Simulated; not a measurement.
# The cost of calculations on C5H4ClNSe

C5H4ClNSe (SMILES Clc1ncccc1[SeH]) has 12 atoms, and is taken here as neutral and with spin multiplicity 1. A run at the CCSD(T)/def2-SVP level (154 basis functions) needed 50 s, on 4 threads of an Arm Neoverse V1. Every run below took under a minute.

Neighbour distances include: C–Se 1.90 Å, C–Cl 1.74 Å, C–N 1.31 to 1.33 Å, C–C 1.39 to 1.41 Å. Single points, run with an electronic-structure code. Each one ran with 4 threads of an Arm Neoverse V1.

| Method | Basis | Energy (hartree) | Correlation energy (hartree) | Wall time | Notes |
| --- | --- | --- | --- | --- | --- |
| MP2 | def2-TZVPP (332 functions) | −3106.98644 | −1.44493 | 13 s | 20 frozen orbitals |
| CCSD(T) | def2-SVP (154 functions) | −3106.07520 | −1.26253 | 50 s | 20 frozen orbitals |

No cost ratio is given, since the runs differ in settings.

Another geometry was used too. Neighbour distances include: C–Se 1.90 Å, C–Cl 1.72 Å, C–N 1.31 to 1.32 Å, C–C 1.38 to 1.40 Å. Single point, computed with an electronic-structure code. Settings: def2-SVP (154 functions); no search from other starts. r²SCAN-D4 took 2.7 s on 4 threads of an Arm Neoverse V1. Result: energy −3108.64586 hartree.

The CCSD(T)/def2-SVP run was launched with `dft run input.yaml --threads 4 --pin off --max-ram 7830MiB --events-out events.jsonl --progress --plain --runs-dir runs`.

Times are wall-clock times, each measured once on a host shared with other jobs, which makes it rough. The times of the program are those of a development build of December 2026. Unless noted, its times include a search for a lower state from other starts. Results belong to these settings; their convergence is not shown here.
